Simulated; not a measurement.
# The cost of calculations on C4H16N2O3Si2Ti

C4H16N2O3Si2Ti has 28 atoms, and is taken here with a charge of +1 and with spin multiplicity 2. A run at the PBE0-D4/def2-TZVP level (494 basis functions) needed 6.0 s, on one NVIDIA H100 GPU and 2 threads of an AMD EPYC 7R13 (Zen 3). Every run below took under ten seconds.

Neighbour distances include: Ti–Si 3.22 Å, Ti–O 1.84 Å, Ti–N 1.89 to 1.90 Å, Ti–C 2.86 to 2.94 Å. Single points, run with an electronic-structure code. Settings: def2-TZVP (494 functions); unrestricted; no search from other starts; density fitting. Each run used one NVIDIA H100 GPU and 2 threads of an AMD EPYC 7R13 (Zen 3).
- PBE-D4 (started from an earlier run): 4.0 s; energy −1924.90424 hartree
- HF (started from an earlier run): 3.7 s; energy −1920.85003 hartree
- PBE0-D4: 6.0 s; energy −1924.97599 hartree

No ratio to PBE-D4 is drawn for PBE0-D4, since the runs differ in settings.

The PBE0-D4 run was launched with `dft run in.yaml --threads 2 --pin off --events-out ev --progress --plain --max-ram 31744MiB --backend cuda --devices 0, --max-vram 18GiB`.

Each time is the wall time of a single run on a shared host, where other jobs can slow it. Other jobs may have used the GPU too. The program was a development build of December 2026, and later builds may differ in speed. The results hold for the settings shown, and need not be converged.
